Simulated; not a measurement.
# BSiNH7 at 4 levels of theory: results, times and hardware

BSiNH7 (SMILES [BH3-]N[SiH3]) has 10 atoms, and is taken here with a charge of −1 and with spin multiplicity 1. A run at the CCSD(T)/def2-SVPD level (120 basis functions) took 14 s, on 2 threads of an Arm Neoverse N1.

Neighbour distances include: Si–N 1.69 Å, B–N 1.56 Å, Si–H 1.51 to 1.52 Å, N–H 1.01 Å. Single points, run with an electronic-structure code. Each run used 2 threads of an Arm Neoverse N1.

| Method | Basis | Energy (hartree) | Correlation energy (hartree) | HOMO–LUMO gap (eV) | Wall time | Notes |
| --- | --- | --- | --- | --- | --- | --- |
| PBE0 | def2-TZVPD (180 functions) | −373.16663 | – | 4.74 | 6.0 s | also forces |
| MP2 | def2-TZVPPD (241 functions) | −372.71044 | −0.49986 | – | 7.2 s | 7 frozen orbitals |
| CCSD(T) | def2-SVPD (120 functions) | −372.50485 | −0.48804 | – | 14 s | 7 frozen orbitals |

No ratio to PBE0/def2-TZVPD is drawn for MP2/def2-TZVPPD or CCSD(T)/def2-SVPD, since the runs differ in settings.

Another geometry was used too. Neighbour distances include: Si–N 1.67 Å, B–N 1.57 Å, Si–H 1.48 to 1.50 Å, N–H 1.01 Å. Single point, computed with an electronic-structure code. Settings: def2-SVPD (120 functions); no search from other starts. r²SCAN-D4 took 2.9 s on 2 threads of an Arm Neoverse N1. Result: energy −373.12403 hartree.

The CCSD(T)/def2-SVPD run was launched with `dft run input.yaml --threads 2 --pin off --max-ram 4350MiB --events-out events.jsonl --progress --plain --runs-dir runs`.

Each time is the wall time of a single run on a host shared with other jobs, which makes it rough. The times of the program are those of a development build of December 2026. Unless noted, its times include a search for a lower state from other starts. The results hold for the settings shown, and need not be converged.
